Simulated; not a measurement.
How long does CCSD(T) take for NaAsH?

NaAsH has 3 atoms, and is taken here with a charge of +1 and with spin multiplicity 1. A run at the CCSD(T)/def2-QZVPP level (177 basis functions) took 21 s, on 1 thread of an Arm Neoverse V1. Every run below took under five minutes.

Neighbour distances: Na–As 2.72 Å, As–H 1.54 Å. Single points, computed with an electronic-structure code. Settings: def2-QZVPP (177 functions). Each run used 1 thread of an Arm Neoverse V1.

Method   Energy (hartree)  Correlation energy (hartree)  Wall time  Notes
BLYP     −2398.61099       –                             55 s       unrestricted
PBE      −2398.10147       –                             43 s       unrestricted
B97M-V   −2398.09858       –                             2.2 min    unrestricted
r²SCAN   −2398.51856       –                             87 s       unrestricted
HF       −2396.47554       –                             30 s       unrestricted
B3LYP    −2398.61399       –                             60 s       unrestricted
PBE0     −2398.18160       –                             37 s       unrestricted
ωB97M-V  −2398.41105       –                             2.1 min    unrestricted
B2PLYP   −2398.02597       –                             47 s       19 frozen orbitals; unrestricted
CCSD(T)  −2396.59133       −0.15067                      21 s       19 frozen orbitals

No ratio to PBE is drawn for the higher levels, because of different settings or searches for a lower state. ⟨S²⟩ of the unrestricted determinant reaches 0.99, against 0.00 for a pure spin state.

The CCSD(T) run was launched with:
    dft run in.yaml --threads 1 --pin off --events-out ev --progress --plain --max-ram 2393MiB

Times are wall-clock times, each measured once on a shared host, where other jobs can slow it. The times of the program are those of a development build of December 2026. Unless noted, its times include a search for a lower state from other starts. The results hold for the settings shown, and need not be converged.
